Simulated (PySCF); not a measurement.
# C2H3FGe: results and run times by method

The system is C2H3FGe in a periodic box. A run at the G₀W₀@PBE0 level (7 atoms, 1×1×1 k mesh) needed 88 s in PySCF, on 2 threads of an Arm Neoverse V2, building on an earlier run. Every run below took under five minutes.

Cell: 7 atoms, edges of 14.000, 13.000 and 12.000 Å, angles of 90°. Single points, computed with PySCF 2.14.0. Settings: Gaussian basis pob-tzvp-rev2 (all-electron); a 1×1×1 k mesh; no spin polarisation; integrals read from an earlier run. Hardware for each run: 2 threads of an Arm Neoverse V2.

| Method | Gap (eV) | Correlation energy (eV/atom) | Wall time | Notes |
| --- | --- | --- | --- | --- |
| RPA@PBE | – | −4.459 | 68 s | 12 frozen bands; time includes a second solve with a finite-size correction |
| G₀W₀@PBE0 | 12.82 | – | 88 s | 12 frozen bands |

No ratio is drawn from the two times, because of a start from an earlier run. The 12.82 eV of G₀W₀@PBE0 is a quasiparticle gap; its starting point has 8.08 eV.

The G₀W₀@PBE0 run was launched with `OMP_NUM_THREADS=2 python -u run.py > log`.

Times are wall-clock times, each measured once on a shared host, where other jobs can slow it. Gaps lie between the cell's highest filled and lowest empty level on the k mesh. The results hold for the settings shown, and need not be converged.
